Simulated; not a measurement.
# How long does PBE0 take for S5?

S5 has 5 atoms, and is taken here with a charge of −2 and with spin multiplicity 3, which need not be its ground state. A run at the PBE0-D4/def2-TZVPD level (230 basis functions) finished in 59 s, on 4 threads of an Arm Neoverse V1. Every run below took under a minute.

Neighbour distances: S–S 2.09 to 2.17 Å. Single points, computed with an electronic-structure code. Settings: def2-TZVPD (230 functions); unrestricted; no search from other starts. Each one ran with 4 threads of an Arm Neoverse V1.
- PBE-D4 (started from an earlier run): 14 s; energy −1990.20640 hartree
- r²SCAN-D4 (started from an earlier run): 36 s; energy −1990.89205 hartree
- PBE0-D4: 59 s; energy −1990.32575 hartree

No ratio to PBE-D4 is drawn for r²SCAN-D4 or PBE0-D4, because of different settings or a start from an earlier run. The highest filled level lies above zero in at least one run, where the extra charge is then held only by the finite basis.

The PBE0-D4 run was launched with `dft run in.yaml --threads 4 --pin off --events-out ev --progress --plain --max-ram 3916MiB`.

Times are wall-clock times, each measured once on a shared host, where other jobs can slow it. The times of the program are those of a development build of December 2026. Results belong to these settings; their convergence is not shown here.
